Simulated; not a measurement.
# How long does MP2 take for Be10O10?

Be10O10 has 20 atoms, and is taken here as neutral and with spin multiplicity 1. A run at the MP2/def2-SVP level (230 basis functions) took 9.0 s, on 4 threads of an Arm Neoverse V1, building on an earlier run. Every run below took under a minute.

Neighbour distances: Be–O 1.57 to 1.68 Å, Be–Be 2.07 to 2.10 Å. Single points, computed with an electronic-structure code. Settings: no search from other starts. Each run used 4 threads of an Arm Neoverse V1.

| Method | Basis | Energy (hartree) | Correlation energy (hartree) | HOMO–LUMO gap (eV) | Dipole (D) | Wall time | Notes |
| --- | --- | --- | --- | --- | --- | --- | --- |
| LDA | def2-TZVP (500 functions) | −894.22602 | – | 4.96 | – | 9.5 s | started from an earlier run |
| PBE-D4 | def2-TZVP (500 functions) | −900.41935 | – | 4.89 | 0.02 | 20 s | started from an earlier run; also forces |
| r²SCAN-D4 | def2-TZVP (500 functions) | −901.07785 | – | 5.72 | – | 31 s | started from an earlier run |
| HF | 6-31G (180 functions) | −896.22828 | – | 14.70 | – | 2.9 s |  |
| B3LYP-D4 | 6-31G (180 functions) | −901.09172 | – | 7.14 | – | 7.5 s |  |
| PBE0-D4 | def2-TZVP (500 functions) | −900.45765 | – | 7.23 | 0.02 | 55 s | started from an earlier run; also forces |
| r²SCAN0-D4 | def2-TZVP (500 functions) | −900.95910 | – | 7.77 | – | 49 s | started from an earlier run |
| MP2 | def2-SVP (230 functions) | −897.77062 | −2.14135 | – | – | 9.0 s | 10 frozen orbitals; started from an earlier run |

With matching settings and hardware, B3LYP-D4/6-31G took about 2.6 times as long as HF/6-31G. No ratio to HF/6-31G is drawn for PBE0-D4/def2-TZVP, r²SCAN0-D4/def2-TZVP or MP2/def2-SVP, since the runs differ in settings.

Another geometry was used too. Neighbour distances: Be–O 1.64 to 1.76 Å, Be–Be 2.17 to 2.20 Å. The geometry need not be a minimum. Single point, computed with an electronic-structure code. Settings: 6-31G (180 functions); no search from other starts. RPA@HF (10 frozen orbitals) took 6.5 s on 4 threads of an Arm Neoverse V1. Result: energy −897.64686 hartree, correlation energy −1.49271 hartree.

The MP2/def2-SVP run was launched with `dft run in.yaml --threads 4 --pin off --events-out ev --progress --plain --max-ram 6963MiB`.

Each time is the wall time of a single run on a shared host, where other jobs can slow it. The program was a development build of December 2026, and later builds may differ in speed. The results hold for the settings shown, and need not be converged.
